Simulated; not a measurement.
The cost of calculations on C2BK

C2BK has 4 atoms, and is taken here with a charge of −1 and with spin multiplicity 2. A run at the r²SCAN-D4/def2-SVPD level (87 basis functions) needed 20 s, on 1 thread of an Intel Xeon at 2.5 GHz (Skylake/Cascade Lake). Every run below took under a minute.

Neighbour distances: C–C 1.26 Å, B–C 1.45 Å. No bond of normal length joins C2B and K, which come within 3.51 Å. Single points, computed with an electronic-structure code. Settings: unrestricted. Each run used 1 thread of an Intel Xeon at 2.5 GHz (Skylake/Cascade Lake).

Method     Basis                     Energy (hartree)  Wall time  Notes
r²SCAN-D4  def2-SVPD (87 functions)  −700.58470        20 s       no search from other starts
HF         STO-3G (28 functions)     −691.87024        6.6 s

No cost ratio is given, since the runs differ in settings. ⟨S²⟩ of the unrestricted determinant reaches 1.00, against 0.75 for a pure spin state. A busy host probably lengthened the run of HF/STO-3G.

The r²SCAN-D4/def2-SVPD run was launched with:
    dft run input.yaml --threads 1 --pin off --max-ram 2610MiB --events-out events.jsonl --progress --plain --runs-dir runs

Times are wall-clock times, each measured once on a host shared with other jobs, which makes it rough. The program was a development build of December 2026, and later builds may differ in speed. Unless noted, its times include a search for a lower state from other starts. The results hold for the settings shown, and need not be converged.
